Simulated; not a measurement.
# Timings for Al48AsN47: PBE, HSE06 and more

The system is a supercell of composition Al48AsN47 with a charge of −1 per cell. A run at the HSE06 level (96 atoms, 1×1×1 shifted k mesh) needed 7.6 min, on 8 threads of an Arm Neoverse V2, building on an earlier run.

Cell: 96 atoms, edges of 10.842, 10.842 and 10.035 Å, angles of 90°, 90° and 120°, 10.64 Å³ per atom. Single points with forces, computed with an electronic-structure code. Settings: spin-polarised; total moment held. Each one ran with 8 threads of an Arm Neoverse V2.

| Method | Basis | k mesh | Gap (eV) | Largest force (eV/Å) | Net moment (μB) | Wall time | Notes |
| --- | --- | --- | --- | --- | --- | --- | --- |
| PBE | PAW (an earlier set), 420 eV | 2×2×2 shifted | 0.69 | 0.096 | 1.00 | 2.0 min | started from an earlier run; also populations, field gradients and analysis of states |
| r²SCAN | PAW (an earlier set), 500 eV | 1×1×1 shifted | 1.58 | 0.139 | 1.00 | 50 s |  |
| HSE06 | PAW (an earlier set), 420 eV | 1×1×1 shifted | 1.98 | 0.110 | 1.00 | 7.6 min | started from an earlier run; also populations, field gradients and analysis of states |

No ratio to PBE is drawn for r²SCAN or HSE06, since the runs differ in settings.

The HSE06 run was launched with `dft run input.yaml --threads 8 --pin off --max-ram 19783MiB --backend cpu --events-out ev --progress --plain --runs-dir out`.

Times are wall-clock times, each measured once on a host shared with other jobs, which makes it rough. The times of the program are those of a development build of December 2026. With spin, its times can include a search for a lower state. Gaps lie between the cell's highest filled and lowest empty level on the k mesh. The results hold for the settings shown, and need not be converged.
